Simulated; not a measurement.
# BeAl95N96 at 2 levels of theory: results, times and hardware

The system is a supercell of composition BeAl95N96 with a charge of −1 per cell. A run at the HSE06 level (192 atoms, 1×1×1 shifted k mesh) finished in 72 s, on one NVIDIA GB200 GPU and 8 threads of an Arm Neoverse V2.

Cell: 192 atoms, edges of 12.455, 16.180 and 9.967 Å, angles of 90°, 10.46 Å³ per atom. Single point with forces, populations and analysis of states, run with an electronic-structure code. Settings: plane waves to 420 eV with PAW; a 1×1×1 shifted k mesh; no spin polarisation; symmetry off. HSE06 took 72 s on one NVIDIA GB200 GPU and 8 threads of an Arm Neoverse V2. Result: gap 6.02 eV, largest force 0.180 eV/Å.

Starting cell: 192 atoms, edges of 12.455, 16.180 and 9.967 Å, angles of 90°, 10.46 Å³ per atom. Its atoms' positions may differ from those above. Relaxation of the atoms, run with an electronic-structure code. Further output: populations. Settings: plane waves to 420 eV with PAW; a 1×1×1 shifted k mesh; no spin polarisation; symmetry off. PBEsol took 7.7 s on one NVIDIA GB200 GPU and 8 threads of an Arm Neoverse V2. Result: gap 4.58 eV.

The HSE06 run was launched with `dft run in.yaml --threads 8 --pin off --max-ram 118750MiB --runs-dir r --events-out ev --progress --plain --backend cuda --devices 0, --max-vram 170GiB`.

Times are wall-clock times, each measured once on a shared host, where other jobs can slow it. Other jobs may have used the GPU too. The times of the program are those of a development build of December 2026. Gaps lie between the cell's highest filled and lowest empty level on the k mesh. Results belong to these settings; their convergence is not shown here.
